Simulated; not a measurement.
# CH5AlF2Si at 8 levels of theory: results, times and hardware

CH5AlF2Si (SMILES C[SiH2][Al]([F])[F]) has 10 atoms, and is taken here as neutral and with spin multiplicity 1. A run at the CCSD(T)/def2-TZVPP level (247 basis functions) needed 2.2 min, on 4 threads of an Arm Neoverse V1. Every run below took under five minutes.

Neighbour distances include: Al–Si 2.44 Å, Al–F 1.65 Å, Si–C 1.88 Å, Si–H 1.49 Å. Single points, computed with an electronic-structure code. Each one ran with 4 threads of an Arm Neoverse V1.

| Method | Basis | Energy (hartree) | Correlation energy (hartree) | HOMO–LUMO gap (eV) | Dipole (D) | Wall time | Notes |
| --- | --- | --- | --- | --- | --- | --- | --- |
| PBE-D4 | def2-TZVPP (247 functions) | −772.48063 | – | 5.08 | 2.55 | 2.9 s | also forces |
| r²SCAN-D4 | def2-TZVPP (247 functions) | −772.85480 | – | 5.52 | 2.49 | 4.6 s | also forces |
| PBE0-D4 | def2-TZVPP (247 functions) | −772.53972 | – | 6.98 | – | 2.8 s |  |
| ωB97M-V | def2-TZVPP (247 functions) | −772.89843 | – | 10.68 | 2.48 | 11 s | also forces |
| ωB97X-V | def2-TZVPP (247 functions) | −772.84821 | – | 11.19 | – | 7.5 s |  |
| B2PLYP | def2-TZVPP (247 functions) | −772.63562 | – | – | – | 5.0 s | 13 frozen orbitals |
| MP2 | def2-QZVPP (461 functions) | −771.78467 | −0.95313 | – | – | 18 s | 13 frozen orbitals |
| CCSD(T) | def2-TZVPP (247 functions) | −771.74597 | −0.94276 | – | – | 2.2 min | 13 frozen orbitals |

With matching settings and hardware, r²SCAN-D4/def2-TZVPP took about 1.6 times as long as PBE-D4/def2-TZVPP, and ωB97M-V/def2-TZVPP about 3.8 times. No ratio to PBE-D4/def2-TZVPP is drawn for the other higher levels, since the runs differ in settings.

The CCSD(T)/def2-TZVPP run was launched with `dft run in.yaml --threads 4 --pin off --events-out ev --progress --plain --max-ram 10444MiB`.

Times are wall-clock times, each measured once on a shared host, where other jobs can slow it. The times of the program are those of a development build of December 2026. Unless noted, its times include a search for a lower state from other starts. Results belong to these settings; their convergence is not shown here.
